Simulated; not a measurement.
# AlSiTe3 at 2 levels of theory: results, times and hardware

The system is a crystal of composition AlSiTe3. A relaxation of cell and atoms at the r²SCAN+rVV10 level (10 atoms, 4×4×4 k mesh) took 2.4 min, on 4 threads of an Arm Neoverse V1. Every run below took under five minutes.

Starting cell: 10 atoms, space group R3c, edges of 7.466 Å, angles of 55.3°, 26.22 Å³ per atom. Relaxation of cell and atoms, computed with an electronic-structure code. Further output: fields on a grid. Settings: plane waves to 500 eV with PAW; a 4×4×4 k mesh; no spin polarisation. r²SCAN+rVV10 took 2.4 min on 4 threads of an Arm Neoverse V1. Result: relaxed volume 26.63 Å³/atom, no gap.

Starting cell: 10 atoms, space group R3c, edges of 7.629 Å, angles of 58.7°, 30.49 Å³ per atom. Relaxation of cell and atoms, computed with an electronic-structure code. Further output: fields on a grid. Settings: plane waves to 420 eV with PAW; a 4×4×4 k mesh; no spin polarisation. PBEsol took 80 s on 4 threads of an Arm Neoverse V1. Result: relaxed volume 26.22 Å³/atom, no gap.

The r²SCAN+rVV10 run was launched with `dft run input.yaml --threads 4 --pin off --max-ram 4608MiB --backend cpu --events-out ev --progress --plain --runs-dir out`.

Each time is the wall time of a single run on a host shared with other jobs, which makes it rough. The times of the program are those of a development build of December 2026. The results hold for the settings shown, and need not be converged.
